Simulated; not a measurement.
# How long does ωB97 take for C3H5AlO?

C3H5AlO (SMILES C1=[CH][AlH][CH2]O1) has 10 atoms, and is taken here as neutral and with spin multiplicity 3, which need not be its ground state. A run at the ωB97/aug-cc-pVTZ level (349 basis functions) needed 2.4 min, on 2 threads of an Arm Neoverse V1.

Neighbour distances include: Al–C 1.83 to 2.15 Å, C–O 1.25 to 1.33 Å, C–C 1.56 Å, Al–H 1.37 Å. The geometry need not be a minimum. Single point with forces, run with an electronic-structure code. Settings: def2-TZVP (191 functions); restricted open-shell. BHLYP-D4 took 39 s on 2 threads of an Arm Neoverse V1. Result: energy −434.70009 hartree, dipole 1.26 D.

Another geometry was used too. Neighbour distances include: Al–C 1.82 to 1.90 Å, C–O 1.29 to 1.39 Å, C–C 1.30 Å, Al–H 1.52 Å. The geometry need not be a minimum. Single point with forces, run with an electronic-structure code. Settings: aug-cc-pVTZ (349 functions); restricted open-shell. ωB97 took 2.4 min on 2 threads of an Arm Neoverse V1. Result: energy −434.78551 hartree, dipole 1.13 D.

The ωB97/aug-cc-pVTZ run was launched with `dft run in.yaml --threads 2 --pin off --events-out ev --progress --plain --max-ram 4352MiB`.

Each time is the wall time of a single run on a host shared with other jobs, which makes it rough. The times of the program are those of a development build of December 2026. Unless noted, its times include a search for a lower state from other starts. Results belong to these settings; their convergence is not shown here.
